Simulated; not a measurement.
# Timings for CH6BNZn: PBE, CCSD(T) and more

CH6BNZn (SMILES B[N](C)[ZnH]) has 10 atoms, and is taken here as neutral and with spin multiplicity 1. A run at the CCSD(T)/def2-TZVPP level (241 basis functions) needed 88 s, on 4 threads of an AMD EPYC 7B13 (Zen 3).

Neighbour distances include: Zn–N 1.85 Å, C–N 1.45 Å, B–N 1.38 Å, Zn–H 1.52 Å. Single points, run with an electronic-structure code. Each run used 4 threads of an AMD EPYC 7B13 (Zen 3).

| Method | Basis | Energy (hartree) | Correlation energy (hartree) | HOMO–LUMO gap (eV) | Dipole (D) | Wall time | Notes |
| --- | --- | --- | --- | --- | --- | --- | --- |
| PBE-D4 | def2-TZVPP (241 functions) | −1900.34053 | – | 5.35 | 1.84 | 2.1 s | also forces |
| r²SCAN-D4 | def2-TZVPP (241 functions) | −1900.68606 | – | 5.95 | 1.80 | 3.3 s | also forces |
| B3LYP-D4 | def2-TZVPP (241 functions) | −1900.84992 | – | 6.77 | 1.79 | 3.7 s | also forces |
| PBE0-D4 | def2-TZVPP (241 functions) | −1900.37577 | – | 7.27 | – | 2.2 s |  |
| ωB97X-V | def2-TZVPP (241 functions) | −1900.57110 | – | 11.33 | – | 5.5 s |  |
| B2PLYP | def2-TZVPP (241 functions) | −1900.38472 | – | – | – | 4.5 s | 12 frozen orbitals |
| MP2 | def2-QZVPP (451 functions) | −1899.47953 | −1.07778 | – | – | 15 s | 12 frozen orbitals |
| CCSD(T) | def2-TZVPP (241 functions) | −1899.38547 | −1.03139 | – | – | 88 s | 12 frozen orbitals |

On like hardware and at like settings, r²SCAN-D4/def2-TZVPP took about 1.6 times as long as PBE-D4/def2-TZVPP, and B3LYP-D4/def2-TZVPP about 1.8 times. No ratio to PBE-D4/def2-TZVPP is drawn for the other higher levels, since the runs differ in settings.

The CCSD(T)/def2-TZVPP run was launched with `dft run in.yaml --threads 4 --pin off --events-out ev --progress --plain --max-ram 10444MiB`.

Each time is the wall time of a single run on a host shared with other jobs, which makes it rough. The times of the program are those of a development build of December 2026. Unless noted, its times include a search for a lower state from other starts. Results belong to these settings; their convergence is not shown here.
